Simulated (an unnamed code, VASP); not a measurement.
# Timings for AlH3: PBEsol and r²SCAN

The system is a crystal of composition AlH3. A relaxation of cell and atoms at the r²SCAN+rVV10 level (8 atoms, 6×10×4 k mesh) finished in 71 s in the unnamed code, on 4 threads of an Arm Neoverse V1.

Starting cell: 8 atoms, space group P2_1/m, edges of 4.769, 2.491 and 5.684 Å, angles of 90°, 112.8° and 90°, 7.78 Å³ per atom. Relaxation of cell and atoms, computed with the unnamed code. Further output: fields on a grid. Settings: plane waves to 500 eV with PAW; a 6×10×4 k mesh; no spin polarisation. r²SCAN+rVV10 took 71 s on 4 threads of an Arm Neoverse V1. Result: relaxed volume 7.90 Å³/atom, gap 2.00 eV.

The cell is the same as at the start above. Single point with forces and stress, run with VASP 6.6.1. Settings: plane waves to 500 eV with PAW (Al, H); a 6×8×4 k mesh; no spin polarisation; PBEsol. Result: gap 0.96 eV, pressure −0.2 GPa.

The r²SCAN+rVV10 run was launched with `dft run input.yaml --threads 4 --pin off --max-ram 4608MiB --backend cpu --events-out ev --progress --plain --runs-dir out`.

Times are wall-clock times, each measured once on a shared host, where other jobs can slow it. The times of the unnamed code are those of a development build of December 2026. Gaps are read on the k mesh, which can miss the band edges. Results belong to these settings; their convergence is not shown here.
